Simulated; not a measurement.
# What r²SCAN and CCSD(T) cost for CHBCu2

CHBCu2 has 5 atoms, and is taken here as neutral and with spin multiplicity 1. A run at the CCSD(T)/def2-TZVP level (158 basis functions) took 54 s, on 2 threads of an Arm Neoverse V1. Every run below took under a minute.

Neighbour distances include: Cu–Cu 2.67 Å, Cu–C 2.01 Å, Cu–B 1.89 to 2.01 Å, B–C 1.38 Å. Single points, computed with an electronic-structure code. Each one ran with 2 threads of an Arm Neoverse V1.

| Method | Basis | Energy (hartree) | Correlation energy (hartree) | HOMO–LUMO gap (eV) | Dipole (D) | Wall time | Notes |
| --- | --- | --- | --- | --- | --- | --- | --- |
| PBE0 | def2-TZVPD (179 functions) | −3343.98373 | – | 3.42 | 4.63 | 8.1 s | also forces |
| CCSD(T) | def2-TZVP (158 functions) | −3342.42996 | −1.52011 | – | – | 54 s | 12 frozen orbitals |

No cost ratio is given, since the runs differ in settings.

Another geometry was used too. Neighbour distances include: Cu–Cu 2.38 Å, Cu–C 2.09 Å, Cu–B 1.94 to 1.99 Å, B–C 1.35 Å. Single point, run with an electronic-structure code. Settings: def2-SVP (95 functions); no search from other starts. r²SCAN-D4 took 2.1 s on 2 threads of an Arm Neoverse V1. Result: energy −3343.93457 hartree.

The CCSD(T)/def2-TZVP run was launched with `dft run input.yaml --threads 2 --pin off --max-ram 4350MiB --events-out events.jsonl --progress --plain --runs-dir runs`.

Each time is the wall time of a single run on a host shared with other jobs, which makes it rough. The times of the program are those of a development build of December 2026. Unless noted, its times include a search for a lower state from other starts. The results hold for the settings shown, and need not be converged.
